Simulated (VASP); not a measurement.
The cost of calculations on Pd

The system is a crystal of composition Pd. A run at the r²SCAN level (3 atoms, 9×9×9 k mesh) needed 18 min in VASP, with 1 MPI rank on an AMD EPYC 9R45 (Zen 5).

Cell: 3 atoms, space group R-3m, edges of 7.268 Å, angles of 23.2°, 17.46 Å³ per atom. Single points with forces and stress, run with VASP 6.6.1. Settings: a 9×9×9 k mesh; no spin polarisation.

Method  Basis             Gap (eV)  Pressure (GPa)  Largest force (eV/Å)  Wall time  Hardware                                         Notes
PBE     PAW (Pd), 520 eV  none      −15.1           0.053                 5.0 min    1 MPI rank, AMD EPYC 9R45 (Zen 5)
PBEsol  PAW (Pd), 500 eV  none      −22.3           0.053                 4.1 min    1 MPI rank, Intel Xeon 6975P-C (Granite Rapids)  also fields on a grid
r²SCAN  PAW (Pd), 520 eV  none      −18.3           0.059                 18 min     1 MPI rank, AMD EPYC 9R45 (Zen 5)                also fields on a grid

No ratio to PBE is drawn for r²SCAN, since the runs differ in settings. The time of r²SCAN includes a first step with PBE, which took 3.4 min.

Starting cell: 3 atoms, space group R-3m, edges of 7.056 Å, angles of 22.4°, 14.89 Å³ per atom. Relaxation of cell and atoms, computed with VASP 6.6.1. Settings: plane waves to 600 eV with PAW (Pd); a 9×9×9 k mesh; no spin polarisation. r²SCAN took 56 min with 1 MPI rank on an AMD EPYC 9R45 (Zen 5). Result: relaxed volume 15.01 Å³/atom, no gap.

The time of r²SCAN includes a first step with PBE, which took 2.3 min. A busy host probably lengthened the run of r²SCAN.

Each step of the r²SCAN (single point) run was launched with:
    mpirun -np 1 vasp_std > vasp.out

Times are wall-clock times, each measured once on a host shared with other jobs, which makes it rough. The results hold for the settings shown, and need not be converged.
